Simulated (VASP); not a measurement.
The cost of calculations on Lu2AlB2

The system is a crystal of composition Lu2AlB2. A run at the r²SCAN level (5 atoms, 8×8×8 k mesh) needed 20 min in VASP, with 1 MPI rank on an Intel Xeon.

Cell: 5 atoms, space group Immm, edges of 3.720, 5.069 and 5.069 Å, angles of 79°, 111.5° and 68.5°, 15.32 Å³ per atom. Single point with forces and stress, run with VASP 6.6.1. Settings: plane waves to 600 eV with PAW (Al, B, Lu); an 8×8×8 k mesh; no spin polarisation. PBE took 3.4 min with 1 MPI rank on an AMD EPYC (Zen 5). Result: no gap, pressure −1.4 GPa, largest force 0.930 eV/Å.

The forces show that the atoms are well away from equilibrium.

Another cell: 5 atoms, space group Immm, edges of 3.772, 5.139 and 5.139 Å, angles of 79°, 111.5° and 68.5°, 15.97 Å³ per atom. Single point with forces and stress, computed with VASP 6.6.1. Settings: plane waves to 660 eV with PAW (Al, B, Lu); an 8×8×8 k mesh; no spin polarisation. r²SCAN took 20 min with 1 MPI rank on an Intel Xeon. Result: no gap, pressure −6.3 GPa, largest force 0.802 eV/Å.

The forces show that the atoms are well away from equilibrium. The time of r²SCAN includes a first step with PBE, which took 5.3 min.

Each step of the r²SCAN run was launched with:
    mpirun -np 1 vasp_std > vasp.out

Times are wall-clock times, each measured once on a host shared with other jobs, which makes it rough. The results hold for the settings shown, and need not be converged.
